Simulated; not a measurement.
# The cost of calculations on C3H5BS

C3H5BS (SMILES BCC#CS) has 10 atoms, and is taken here as neutral and with spin multiplicity 1. A run at the CCSD(T)/def2-SVP level (99 basis functions) needed 7.2 s, on 2 threads of an Intel Xeon Platinum 8259CL (Cascade Lake). Every run below took under ten seconds.

Neighbour distances include: C–S 1.70 Å, C–C 1.22 to 1.45 Å, B–C 1.57 Å, S–H 1.36 Å. Single points, computed with an electronic-structure code. Each run used 2 threads of an Intel Xeon Platinum 8259CL (Cascade Lake).

| Method | Basis | Energy (hartree) | Correlation energy (hartree) | Wall time | Notes |
| --- | --- | --- | --- | --- | --- |
| MP2 | def2-TZVPP (236 functions) | −539.44960 | −0.74342 | 6.6 s | 9 frozen orbitals |
| CCSD(T) | def2-SVP (99 functions) | −539.08610 | −0.67459 | 7.2 s | 9 frozen orbitals |

No ratio is drawn from the two times, since the runs differ in settings.

Another geometry was used too. Neighbour distances include: C–S 1.70 Å, C–C 1.20 to 1.45 Å, B–C 1.57 Å, S–H 1.34 Å. Single point, run with an electronic-structure code. Settings: def2-SVP (99 functions); no search from other starts. r²SCAN-D4 took 1.5 s on 2 threads of an Intel Xeon Platinum 8259CL (Cascade Lake). Result: energy −539.91647 hartree, HOMO–LUMO gap 3.26 eV.

The CCSD(T)/def2-SVP run was launched with `dft run input.yaml --threads 2 --pin off --max-ram 5220MiB --events-out events.jsonl --progress --plain --runs-dir runs`.

Times are wall-clock times, each measured once on a shared host, where other jobs can slow it. The program was a development build of December 2026, and later builds may differ in speed. Unless noted, its times include a search for a lower state from other starts. The results hold for the settings shown, and need not be converged.
